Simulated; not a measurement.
# C6H9B: results and run times by method

C6H9B (SMILES BC=C(C=C)C=C) has 16 atoms, and is taken here as neutral and with spin multiplicity 1. A run at the r²SCAN-D4/def2-SVP level (143 basis functions) took 7.8 s, on 2 threads of an AMD EPYC (Zen 3).

Neighbour distances: C–C 1.33 to 1.46 Å, B–C 1.53 Å, C–H 1.08 to 1.09 Å, B–H 1.17 Å. Single points, run with an electronic-structure code. Each run used 2 threads of an AMD EPYC (Zen 3).
- r²SCAN-D4 (def2-SVP, 143 functions; no search from other starts): 7.8 s; energy −258.45986 hartree, HOMO–LUMO gap 3.13 eV
- HF (STO-3G, 44 functions): 1.1 s; energy −253.90574 hartree

No cost ratio is given, since the runs differ in settings.

The r²SCAN-D4/def2-SVP run was launched with `dft run input.yaml --threads 2 --pin off --max-ram 5220MiB --events-out events.jsonl --progress --plain --runs-dir runs`.

Each time is the wall time of a single run on a host shared with other jobs, which makes it rough. The program was a development build of December 2026, and later builds may differ in speed. Unless noted, its times include a search for a lower state from other starts. Results belong to these settings; their convergence is not shown here.
